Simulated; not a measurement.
# What PBE and CCSDT(Q) cost for H2SO

H2SO has 4 atoms, and is taken here as neutral and with spin multiplicity 3, which need not be its ground state. A run at the CCSDT(Q)/cc-pVDZ level (42 basis functions) finished in 45 s, on 1 thread of an Arm Neoverse V2. Every run below took under a minute.

Neighbour distances: S–H 1.48 Å, O–H 0.96 Å. No bond of normal length joins HO and HS, which come within 1.54 Å. The geometry need not be a minimum. Single points, run with an electronic-structure code. Each run used 1 thread of an Arm Neoverse V2.

| Method | Basis | Energy (hartree) | Correlation energy (hartree) | Dipole (D) | Wall time | Notes |
| --- | --- | --- | --- | --- | --- | --- |
| PBE | cc-pVDZ (42 functions) | −474.23128 | – | – | 7.5 s | unrestricted |
| revPBE | cc-pVDZ (42 functions) | −474.39259 | – | – | 8.0 s | unrestricted |
| r²SCAN | cc-pVDZ (42 functions) | −474.41730 | – | 1.71 | 26 s | unrestricted; also forces |
| HF | cc-pVDZ (42 functions) | −473.46474 | – | – | 2.0 s | unrestricted |
| B3LYP | cc-pVDZ (42 functions) | −474.50026 | – | – | 5.5 s | unrestricted |
| CAM-B3LYP | cc-pVDZ (42 functions) | −474.46171 | – | – | 5.5 s | unrestricted |
| PBE0 | cc-pVDZ (42 functions) | −474.25946 | – | 1.82 | 4.9 s | unrestricted; also forces |
| B2PLYP | cc-pVDZ (42 functions) | −474.27272 | – | – | 15 s | 6 frozen orbitals; unrestricted |
| MP2 | 6-31G* (38 functions) | −473.67391 | −0.24670 | – | 1.7 s | 6 frozen orbitals; unrestricted; also forces |
| RPA@PBE | cc-pVDZ (42 functions) | −473.93792 | −0.56046 | – | 9.0 s | 6 frozen orbitals; unrestricted |
| SC-NEVPT2(14,8) | 6-31G (26 functions) | −473.50007 | – | – | 1.5 s | frozen core; restricted open-shell |
| CCSD(T) | cc-pVDZ (42 functions) | −473.77901 | −0.31426 | – | 27 s | 6 frozen orbitals; unrestricted; also forces |
| CCSDT(Q) | cc-pVDZ (42 functions) | −473.78050 | −0.31575 | – | 45 s | 6 frozen orbitals; unrestricted |
| full CI | STO-3G (16 functions) | −468.10963 | – | – | 0.78 s | 6 frozen orbitals; restricted open-shell |

No ratio to PBE/cc-pVDZ is drawn for the higher levels, because of different settings or searches for a lower state. CCSDT(Q)/cc-pVDZ lies 1.49 millihartree below CCSD(T)/cc-pVDZ.

The CCSDT(Q)/cc-pVDZ run was launched with `dft run in.yaml --threads 1 --pin off --events-out ev --progress --plain --max-ram 2393MiB`.

Each time is the wall time of a single run on a host shared with other jobs, which makes it rough. The program was a development build of December 2026, and later builds may differ in speed. Unless noted, its times include a search for a lower state from other starts. The results hold for the settings shown, and need not be converged.
